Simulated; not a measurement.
What PBE and PBE0 cost for As6S

As6S has 7 atoms, and is taken here as neutral and with spin multiplicity 3, which need not be its ground state. A run at the PBE0-D4/def2-SVP level (210 basis functions) finished in 65 s, on 4 threads of an Arm Neoverse V1. Every run below took under five minutes.

Neighbour distances: As–As 2.43 to 2.55 Å, As–S 2.28 Å. Single points, run with an electronic-structure code. Settings: def2-SVP (210 functions); unrestricted; no search from other starts. Each run used 4 threads of an Arm Neoverse V1.

Method     Energy (hartree)  Wall time  Notes
PBE-D4     −13809.64757      26 s       started from an earlier run
r²SCAN-D4  −13811.73663      77 s       started from an earlier run
PBE0-D4    −13810.02918      65 s

No ratio to PBE-D4 is drawn for r²SCAN-D4 or PBE0-D4, because of different settings or a start from an earlier run.

The PBE0-D4 run was launched with:
    dft run in.yaml --threads 4 --pin off --events-out ev --progress --plain --max-ram 4787MiB

Times are wall-clock times, each measured once on a host shared with other jobs, which makes it rough. The times of the program are those of a development build of December 2026. Results belong to these settings; their convergence is not shown here.
